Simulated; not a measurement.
# Mg4H6O7 at 3 levels of theory: results, times and hardware

Mg4H6O7 has 17 atoms, and is taken here as neutral and with spin multiplicity 3, which need not be its ground state. A run at the PBE0-D4/def2-TZVP level (381 basis functions) finished in 44 s, on 6 threads of an Intel Xeon at 2.7 GHz. Every run below took under a minute.

Neighbour distances include: Mg–Mg 2.78 to 2.94 Å, Mg–O 1.81 to 2.09 Å, O–O 1.54 Å, Mg–H 1.71 Å. Single points, computed with an electronic-structure code. Settings: def2-TZVP (381 functions); unrestricted; no search from other starts. Each run used 6 threads of an Intel Xeon at 2.7 GHz.
- PBE-D4 (started from an earlier run): 24 s; energy −1330.00221 hartree
- r²SCAN-D4 (started from an earlier run): 19 s; energy −1330.71025 hartree
- PBE0-D4: 44 s; energy −1330.06058 hartree

No ratio to PBE-D4 is drawn for r²SCAN-D4 or PBE0-D4, because of different settings or a start from an earlier run.

The PBE0-D4 run was launched with `dft run in.yaml --threads 6 --pin off --events-out ev --progress --plain --max-ram 7833MiB`.

Times are wall-clock times, each measured once on a shared host, where other jobs can slow it. The times of the program are those of a development build of December 2026. The results hold for the settings shown, and need not be converged.
